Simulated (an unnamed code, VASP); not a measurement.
How long does HSE06 take for SnGe?

The system is a crystal of composition SnGe. A run at the HSE06 level (2 atoms, 6×6×6 k mesh) needed 35 min in VASP, with 1 MPI rank on an Intel Xeon.

Cell: 2 atoms, space group Pm-3m, edges of 3.563 Å, angles of 90°, 22.61 Å³ per atom. Single points, computed with VASP 6.6.1. Settings: no spin polarisation.

Method    Basis                     k mesh  Gap (eV)  Pressure (GPa)  Wall time  Hardware
r²SCAN    PAW (Ge_d, Sn_d), 520 eV  6×6×6   none      −0.1            81 s       1 MPI rank, Intel Xeon Platinum 8488C (Sapphire Rapids)
HSE06     PAW (Ge_d, Sn_d), 410 eV  6×6×6   none      −0.3            35 min     1 MPI rank, Intel Xeon
r²SCAN50  PAW (Ge_d, Sn_d), 450 eV  4×4×4   none      −5.2            6.3 min    1 MPI rank, Intel Xeon 6975P-C (Granite Rapids)

No ratio to r²SCAN is drawn for HSE06 or r²SCAN50, since the runs differ in hardware and settings. The times of r²SCAN, HSE06 and r²SCAN50 include a first step with PBE, which took 9.1 s, 4.5 s and 3.8 s.

The cell is the same as above. Single points with forces, stress and bands on a path, run with the unnamed code. Settings: an 8×8×8 k mesh; no spin polarisation. Each one ran with 2 threads of an Arm Neoverse V1.

Method  Basis        Gap (eV)  Pressure (GPa)
PBE     PAW, 420 eV  none      2.8
r²SCAN  PAW, 500 eV  none      1.3

Starting cell: 2 atoms, space group Pm-3m, edges of 3.616 Å, angles of 90°, 23.64 Å³ per atom. Relaxation of cell and atoms, computed with the unnamed code. Settings: plane waves to 500 eV with PAW; a 6×6×6 k mesh; no spin polarisation; r²SCAN. Result: relaxed volume 22.61 Å³/atom, no gap.

Each step of the HSE06 run was launched with:
    mpirun -np 1 vasp_std > vasp.out

Each time is the wall time of a single run on a host shared with other jobs, which makes it rough. Results belong to these settings; their convergence is not shown here.
